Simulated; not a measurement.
# How long does CCSD(T) take for C2H3SbSi?

C2H3SbSi (SMILES C=C[Si]#[Sb]) has 7 atoms, and is taken here as neutral and with spin multiplicity 1. A run at the CCSD(T)/def2-SVP level (87 basis functions) needed 11 s, on 1 thread of an Intel Xeon Platinum 8259CL (Cascade Lake). Every run below took under a minute.

Neighbour distances: Si–Sb 2.26 Å, Si–C 1.85 Å, C–C 1.34 Å, C–H 1.09 to 1.10 Å. Single points, run with an electronic-structure code. Settings: core potential. Each run used 1 thread of an Intel Xeon Platinum 8259CL (Cascade Lake).
- PBE0 (def2-TZVPD, 200 functions; also forces): 12 s; energy −607.52466 hartree, HOMO–LUMO gap 3.58 eV, dipole 2.66 D
- MP2 (def2-TZVPP, 196 functions; 11 frozen orbitals): 15 s; energy −606.41683 hartree, correlation energy −0.77744 hartree
- CCSD(T) (def2-SVP, 87 functions; 11 frozen orbitals): 11 s; energy −605.97575 hartree, correlation energy −0.52966 hartree

No ratio to PBE0/def2-TZVPD is drawn for MP2/def2-TZVPP or CCSD(T)/def2-SVP, since the runs differ in settings.

Another geometry was used too. Neighbour distances: Si–Sb 2.31 Å, Si–C 1.86 Å, C–C 1.33 Å, C–H 1.08 to 1.09 Å. Single point, run with an electronic-structure code. Settings: def2-SVP (87 functions); no search from other starts; core potential. r²SCAN-D4 took 2.4 s on 1 thread of an Intel Xeon Platinum 8259CL (Cascade Lake). Result: energy −607.56522 hartree, HOMO–LUMO gap 2.33 eV.

The CCSD(T)/def2-SVP run was launched with `dft run input.yaml --threads 1 --pin off --max-ram 2610MiB --events-out events.jsonl --progress --plain --runs-dir runs`.

Each time is the wall time of a single run on a host shared with other jobs, which makes it rough. The program was a development build of December 2026, and later builds may differ in speed. Unless noted, its times include a search for a lower state from other starts. Results belong to these settings; their convergence is not shown here.
